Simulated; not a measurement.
# Timings for CsMoN2: PBE and r²SCAN

The system is a crystal of composition CsMoN2. A run at the r²SCAN level (8 atoms, 8×8×4 k mesh) took 38 s, on 1 thread of an Arm Neoverse V1. Every run below took under five minutes.

Cell: 8 atoms, space group P4/nmm, edges of 4.053, 4.053 and 9.906 Å, angles of 90°, 20.34 Å³ per atom. Single points with forces and stress, run with an electronic-structure code. Settings: an 8×8×4 k mesh; no spin polarisation. Each one ran with 1 thread of an Arm Neoverse V1.

| Method | Basis | Gap (eV) | Pressure (GPa) | Largest force (eV/Å) | Wall time | Notes |
| --- | --- | --- | --- | --- | --- | --- |
| PBE | PAW, 420 eV | none | 0.0 | 0.002 | 2.4 min | also bands on a path, DOS, Bader charges, populations and fields on a grid |
| r²SCAN | PAW, 500 eV | none | −1.8 | 0.569 | 38 s |  |

No ratio is drawn from the two times, since the runs differ in settings.

The r²SCAN run was launched with `dft run input.yaml --threads 1 --pin off --max-ram 2560MiB --backend cpu --events-out ev --progress --plain --runs-dir out`.

Each time is the wall time of a single run on a host shared with other jobs, which makes it rough. The times of the program are those of a development build of December 2026. The results hold for the settings shown, and need not be converged.
